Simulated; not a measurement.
# Ga2H4S2F2: results and run times by method

Ga2H4S2F2 (SMILES [F][GaH-]1[SH+][GaH-]([F])[SH+]1) has 10 atoms, and is taken here as neutral and with spin multiplicity 1. A run at the CCSD(T)/def2-SVP level (148 basis functions) finished in 29 s, on 4 threads of an Arm Neoverse V2.

Neighbour distances: Ga–S 2.39 Å, Ga–F 1.77 Å, Ga–H 1.55 Å, S–H 1.35 Å. Single points, computed with an electronic-structure code. Each one ran with 4 threads of an Arm Neoverse V2.

| Method | Basis | Energy (hartree) | Correlation energy (hartree) | HOMO–LUMO gap (eV) | Dipole (D) | Wall time | Notes |
| --- | --- | --- | --- | --- | --- | --- | --- |
| BLYP-D4 | def2-TZVPP (298 functions) | −4848.63532 | – | 5.65 | – | 3.5 s |  |
| revPBE-D4 | def2-TZVPP (298 functions) | −4848.02761 | – | 5.78 | – | 3.5 s |  |
| B97M-V | def2-TZVPP (298 functions) | −4847.49240 | – | 6.28 | – | 17 s |  |
| r²SCAN-D4 | def2-TZVPP (298 functions) | −4848.35608 | – | 6.29 | 2.05 | 9.0 s | also forces |
| BHLYP-D4 | def2-TZVPP (298 functions) | −4848.38936 | – | 9.76 | – | 8.0 s |  |
| HSE06-D4 | def2-TZVPP (298 functions) | −4847.51294 | – | 7.06 | – | 8.5 s |  |
| PBE0-D4 | def2-TZVPP (298 functions) | −4847.53743 | – | 7.83 | – | 8.0 s |  |
| B2PLYP | def2-TZVPP (298 functions) | −4847.41255 | – | – | – | 12 s | 30 frozen orbitals |
| MP2 | def2-TZVPP (298 functions) | −4844.40978 | −1.32876 | – | – | 8.0 s | 30 frozen orbitals |
| RPA@PBE | def2-TZVPP (298 functions) | −4845.03424 | −2.07638 | – | – | 9.0 s | 30 frozen orbitals |
| CCSD(T) | def2-SVP (148 functions) | −4843.18091 | −1.12766 | – | – | 29 s | 30 frozen orbitals |

With matching settings and hardware, B2PLYP/def2-TZVPP took about 3.5 times as long as BLYP-D4/def2-TZVPP, MP2/def2-TZVPP about 2.3 times and RPA@PBE/def2-TZVPP about 2.6 times. No ratio to BLYP-D4/def2-TZVPP is drawn for r²SCAN-D4/def2-TZVPP or CCSD(T)/def2-SVP, since the runs differ in settings.

The CCSD(T)/def2-SVP run was launched with `dft run in.yaml --threads 4 --pin off --events-out ev --progress --plain --max-ram 11315MiB`.

Times are wall-clock times, each measured once on a host shared with other jobs, which makes it rough. The program was a development build of December 2026, and later builds may differ in speed. Unless noted, its times include a search for a lower state from other starts. The results hold for the settings shown, and need not be converged.
